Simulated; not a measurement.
# What PBE and PBE0 cost for Nb3S7

Nb3S7 has 10 atoms, and is taken here with a charge of −1 and with spin multiplicity 1. A run at the PBE0-D4/def2-TZVPD level (442 basis functions) took 88 s, on 4 threads of an Arm Neoverse V1, building on an earlier run. Every run below took under five minutes.

Neighbour distances: Nb–Nb 2.86 to 3.50 Å, Nb–S 2.19 to 2.49 Å. Single points, computed with an electronic-structure code. Settings: def2-TZVPD (442 functions); no search from other starts; core potential; started from an earlier run. Each run used 4 threads of an Arm Neoverse V1.
- PBE-D4 (also forces): 31 s; energy −2957.97575 hartree, HOMO–LUMO gap 0.57 eV
- r²SCAN-D4: 61 s; energy −2958.96943 hartree, HOMO–LUMO gap 0.82 eV
- PBE0-D4: 88 s; energy −2958.03870 hartree, HOMO–LUMO gap 2.21 eV

No ratio to PBE-D4 is drawn for r²SCAN-D4 or PBE0-D4, since the runs differ in settings.

The PBE0-D4 run was launched with `dft run in.yaml --threads 4 --pin off --events-out ev --progress --plain --max-ram 6963MiB`.

Times are wall-clock times, each measured once on a shared host, where other jobs can slow it. The program was a development build of December 2026, and later builds may differ in speed. The results hold for the settings shown, and need not be converged.
